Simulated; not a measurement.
# What r²SCAN and CCSD(T) cost for C5H8OSe

C5H8OSe (SMILES CCC(=C=O)[Se]C) has 15 atoms, and is taken here as neutral and with spin multiplicity 1. A run at the CCSD(T)/def2-SVP level (156 basis functions) finished in 63 s, on 4 threads of an Arm Neoverse V1. Every run below took under five minutes.

Neighbour distances: C–Se 1.93 to 1.97 Å, C–O 1.17 Å, C–C 1.32 to 1.53 Å, C–H 1.10 Å. Single points, run with an electronic-structure code. Each run used 4 threads of an Arm Neoverse V1.

| Method | Basis | Energy (hartree) | Correlation energy (hartree) | Wall time | Notes |
| --- | --- | --- | --- | --- | --- |
| MP2 | def2-TZVPP (346 functions) | −2670.10813 | −1.33595 | 20 s | 15 frozen orbitals |
| CCSD(T) | def2-SVP (156 functions) | −2669.36016 | −1.19367 | 63 s | 15 frozen orbitals |

No ratio is drawn from the two times, since the runs differ in settings.

Another geometry was used too. Neighbour distances: C–Se 1.94 to 1.97 Å, C–O 1.17 Å, C–C 1.30 to 1.53 Å, C–H 1.09 Å. Single point, computed with an electronic-structure code. Settings: def2-SVP (156 functions); no search from other starts. r²SCAN-D4 took 3.3 s on 4 threads of an Arm Neoverse V1. Result: energy −2671.43882 hartree.

The CCSD(T)/def2-SVP run was launched with `dft run input.yaml --threads 4 --pin off --max-ram 7830MiB --events-out events.jsonl --progress --plain --runs-dir runs`.

Each time is the wall time of a single run on a host shared with other jobs, which makes it rough. The program was a development build of December 2026, and later builds may differ in speed. Unless noted, its times include a search for a lower state from other starts. Results belong to these settings; their convergence is not shown here.
